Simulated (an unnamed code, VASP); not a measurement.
# What PBE and HSE06 cost for B27As26

The system is a supercell of composition B27As26 with a charge of +3 per cell. A run at the HSE06 level (53 atoms, 1×1×1 shifted k mesh) took 35 min in VASP, with 1 MPI rank on an Intel Xeon.

Cell: 53 atoms, edges of 10.202 Å, angles of 60°, 14.17 Å³ per atom. Single points with forces, run with the unnamed code. Settings: a 2×2×2 shifted k mesh; no spin polarisation. Each one ran with one NVIDIA H100 GPU and 2 threads of an AMD EPYC 7R13 (Zen 3).

| Method | Basis | Gap (eV) | Largest force (eV/Å) | Notes |
| --- | --- | --- | --- | --- |
| PBE | PAW (an earlier set), 420 eV | 0.06 | 0.012 | started from an earlier run; also populations and analysis of states |
| r²SCAN | PAW (an earlier set), 500 eV | 0.07 | 0.051 |  |

The cell is the same as above. Single point with forces and stress, computed with VASP 6.6.1. Settings: plane waves to 420 eV with PAW (As, B); a 1×1×1 shifted k mesh; no spin polarisation; symmetry off. HSE06 (PRECFOCK = Fast) took 35 min with 1 MPI rank on an Intel Xeon. Result: largest force 0.336 eV/Å.

The time of HSE06 includes a first step with PBE, which took 4.1 min.

Each step of the HSE06 run was launched with `mpirun -np 1 vasp_std > vasp.out`.

Each time is the wall time of a single run on a shared host, where other jobs can slow it. Gaps lie between the cell's highest filled and lowest empty level on the k mesh. The 1×1×1 mesh is coarse, and a denser one would cost more. Results belong to these settings; their convergence is not shown here.
